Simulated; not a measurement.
# How long does PBE0 take for C8H10GeO2Ru?

C8H10GeO2Ru has 22 atoms, and is taken here with a charge of −1 and with spin multiplicity 2. A run at the PBE0-D4/def2-SVP level (253 basis functions) finished in 31 s, on 4 threads of an Arm Neoverse V2. Every run below took under five minutes.

Neighbour distances include: Ru–Ge 2.47 Å, Ru–C 1.85 to 2.29 Å, C–O 1.16 Å, C–C 1.43 to 1.50 Å. Single points, run with an electronic-structure code. Settings: def2-SVP (253 functions); unrestricted; no search from other starts; core potential. Each one ran with 4 threads of an Arm Neoverse V2.

| Method | Energy (hartree) | Wall time | Notes |
| --- | --- | --- | --- |
| PBE-D4 | −2631.91689 | 17 s | started from an earlier run |
| r²SCAN-D4 | −2632.51463 | 67 s | started from an earlier run |
| PBE0-D4 | −2631.93231 | 31 s |  |

No ratio to PBE-D4 is drawn for r²SCAN-D4 or PBE0-D4, because of different settings or a start from an earlier run. The highest filled level lies above zero in at least one run, where the extra charge is then held only by the finite basis.

The PBE0-D4 run was launched with `dft run in.yaml --threads 4 --pin off --events-out ev --progress --plain --max-ram 6963MiB`.

Times are wall-clock times, each measured once on a host shared with other jobs, which makes it rough. The program was a development build of December 2026, and later builds may differ in speed. Results belong to these settings; their convergence is not shown here.
